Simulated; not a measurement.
# Timings for CH5GaSSi: PBE, CCSD(T) and more

CH5GaSSi has 9 atoms, and is taken here as neutral and with spin multiplicity 1. A run at the CCSD(T)/def2-TZVPP level (233 basis functions) finished in 66 s, on 4 threads of an Intel Xeon Platinum 8259CL (Cascade Lake). Every run below took under five minutes.

Neighbour distances include: Ga–S 2.18 Å, Ga–Si 2.57 Å, C–S 1.83 Å, Si–C 1.94 Å. Single points, run with an electronic-structure code. Hardware for each run: 4 threads of an Intel Xeon Platinum 8259CL (Cascade Lake).

| Method | Basis | Energy (hartree) | Correlation energy (hartree) | HOMO–LUMO gap (eV) | Dipole (D) | Wall time | Notes |
| --- | --- | --- | --- | --- | --- | --- | --- |
| PBE-D4 | def2-TZVPP (233 functions) | −2653.01767 | – | 3.33 | 0.41 | 7.0 s | also forces |
| r²SCAN-D4 | def2-TZVPP (233 functions) | −2653.58913 | – | 3.67 | 0.50 | 4.6 s | also forces |
| B3LYP-D4 | def2-TZVPP (233 functions) | −2653.77827 | – | 4.68 | 0.58 | 5.5 s | also forces |
| PBE0-D4 | def2-TZVPP (233 functions) | −2653.12143 | – | 5.04 | – | 3.5 s |  |
| ωB97X-V | def2-TZVPP (233 functions) | −2653.37639 | – | 9.09 | – | 8.0 s |  |
| B2PLYP | def2-TZVPP (233 functions) | −2653.01737 | – | – | – | 6.0 s | 20 frozen orbitals |
| MP2 | def2-QZVPP (436 functions) | −2651.54484 | −0.98518 | – | – | 22 s | 20 frozen orbitals |
| CCSD(T) | def2-TZVPP (233 functions) | −2651.27691 | −0.77881 | – | – | 66 s | 20 frozen orbitals |

On like hardware and at like settings, B2PLYP/def2-TZVPP took about 1.7 times as long as PBE0-D4/def2-TZVPP, and CCSD(T)/def2-TZVPP about 19 times. No ratio to PBE0-D4/def2-TZVPP is drawn for MP2/def2-QZVPP, since the runs differ in settings.

The CCSD(T)/def2-TZVPP run was launched with `dft run in.yaml --threads 4 --pin off --events-out ev --progress --plain --max-ram 10444MiB`.

Times are wall-clock times, each measured once on a shared host, where other jobs can slow it. The times of the program are those of a development build of December 2026. Unless noted, its times include a search for a lower state from other starts. The results hold for the settings shown, and need not be converged.
